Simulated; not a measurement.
# The cost of calculations on CBF2S

CBF2S (SMILES F[B-](F)=C=S) has 5 atoms, and is taken here with a charge of −1 and with spin multiplicity 3, which need not be its ground state. A run at the CCSD(T)/def2-SVPD level (113 basis functions) needed 44 s, on 2 threads of an Arm Neoverse V1.

Neighbour distances: C–S 1.64 Å, B–F 1.38 Å, B–C 1.48 Å. Single points, run with an electronic-structure code. Settings: unrestricted. Each one ran with 2 threads of an Arm Neoverse V1.
- PBE0 (def2-TZVPD, 200 functions; also forces): 7.2 s; energy −660.66459 hartree
- MP2 (def2-TZVPPD, 205 functions; 9 frozen orbitals): 5.7 s; energy −660.08963 hartree, correlation energy −0.89151 hartree
- CCSD(T) (def2-SVPD, 113 functions; 9 frozen orbitals): 44 s; energy −659.51555 hartree, correlation energy −0.76089 hartree

No ratio to PBE0/def2-TZVPD is drawn for MP2/def2-TZVPPD or CCSD(T)/def2-SVPD, since the runs differ in settings.

The CCSD(T)/def2-SVPD run was launched with `dft run input.yaml --threads 2 --pin off --max-ram 4350MiB --events-out events.jsonl --progress --plain --runs-dir runs`.

Times are wall-clock times, each measured once on a host shared with other jobs, which makes it rough. The times of the program are those of a development build of December 2026. Unless noted, its times include a search for a lower state from other starts. The results hold for the settings shown, and need not be converged.
